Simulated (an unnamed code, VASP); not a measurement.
# Timings for In3GaSbAs3: HSE06

The system is an interface cell of composition In3GaSbAs3. A run at the HSE06+SOC level (8 atoms, 4×4×1 k mesh) took 23 s in the unnamed code, on one NVIDIA GB200 GPU and 8 threads of an Arm Neoverse V2.

Cell: 8 atoms, edges of 4.304, 4.304 and 12.211 Å, angles of 90°. Single point with forces, populations and analysis of states, run with the unnamed code. Settings: plane waves to 420 eV with PAW; a 4×4×1 k mesh; noncollinear spin. HSE06+SOC took 23 s on one NVIDIA GB200 GPU and 8 threads of an Arm Neoverse V2. Result: gap 0.14 eV, largest force 0.052 eV/Å.

The cell is the same as above. Single point with forces and stress, computed with VASP 6.6.1. Settings: plane waves to 400 eV with PAW (As, Ga_d, In_d, Sb); a 6×6×2 k mesh; no spin polarisation; PBEsol with 1 MPI rank on an Intel Xeon (Emerald Rapids). Result: gap 0.08 eV, largest force 0.012 eV/Å.

The HSE06+SOC run was launched with `dft run in.yaml --threads 8 --pin off --max-ram 118750MiB --runs-dir r --events-out ev --progress --plain --backend cuda --devices 0, --max-vram 170GiB`.

Each time is the wall time of a single run on a host shared with other jobs, which makes it rough. Other jobs may have used the GPU too. The unnamed code was a development build of December 2026, and later builds may differ in speed. With spin, its times can include a search for a lower state. Gaps lie between the cell's highest filled and lowest empty level on the k mesh. Results belong to these settings; their convergence is not shown here.
